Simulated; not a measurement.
# How long does CCSD(T) take for SnF2?

SnF2 has 3 atoms, and is taken here with a charge of −1 and with spin multiplicity 2. A run at the CCSD(T)/def2-TZVPPD level (136 basis functions) took 13 s, on 4 threads of an Arm Neoverse V2, building on an earlier run.

Neighbour distances: Sn–F 2.04 Å. Single points, run with an electronic-structure code. Settings: unrestricted; no search from other starts. Each one ran with 4 threads of an Arm Neoverse V2.

| Method | Basis | Energy (hartree) | Correlation energy (hartree) | Wall time | Notes |
| --- | --- | --- | --- | --- | --- |
| LDA | def2-TZVPD (136 functions) | −412.61347 | – | 0.66 s | core potential; started from an earlier run |
| PBE-D4 | def2-TZVPD (136 functions) | −414.03092 | – | 1.1 s | core potential; started from an earlier run |
| r²SCAN-D4 | def2-TZVPD (136 functions) | −414.21398 | – | 3.0 s | core potential; started from an earlier run; also forces |
| HF | STO-3G (37 functions) | −6159.17237 | – | 0.25 s |  |
| PBE0-D4 | def2-TZVPD (136 functions) | −414.02702 | – | 1.6 s | core potential; started from an earlier run |
| r²SCAN0-D4 | def2-TZVPD (136 functions) | −414.15265 | – | 3.1 s | core potential; started from an earlier run |
| ωB97M-V | def2-TZVPD (136 functions) | −414.11921 | – | 4.8 s | core potential; started from an earlier run |
| MP2 | def2-TZVPD (136 functions) | −413.25711 | −0.82337 | 1.4 s | 6 frozen orbitals; core potential; started from an earlier run |
| RPA@PBE | def2-TZVPD (136 functions) | −413.57150 | −1.19128 | 2.6 s | 6 frozen orbitals; core potential; started from an earlier run |
| CCSD(T) | def2-TZVPPD (136 functions) | −413.27275 | −0.83901 | 13 s | 6 frozen orbitals; core potential; started from an earlier run |

No ratio to PBE-D4/def2-TZVPD is drawn for the higher levels, because of different settings or a start from an earlier run. The highest filled level lies above zero in at least one run, where the extra charge is then held only by the finite basis.

The CCSD(T)/def2-TZVPPD run was launched with `dft run in.yaml --threads 4 --pin off --events-out ev --progress --plain --max-ram 3916MiB`.

Times are wall-clock times, each measured once on a shared host, where other jobs can slow it. The program was a development build of December 2026, and later builds may differ in speed. The results hold for the settings shown, and need not be converged.
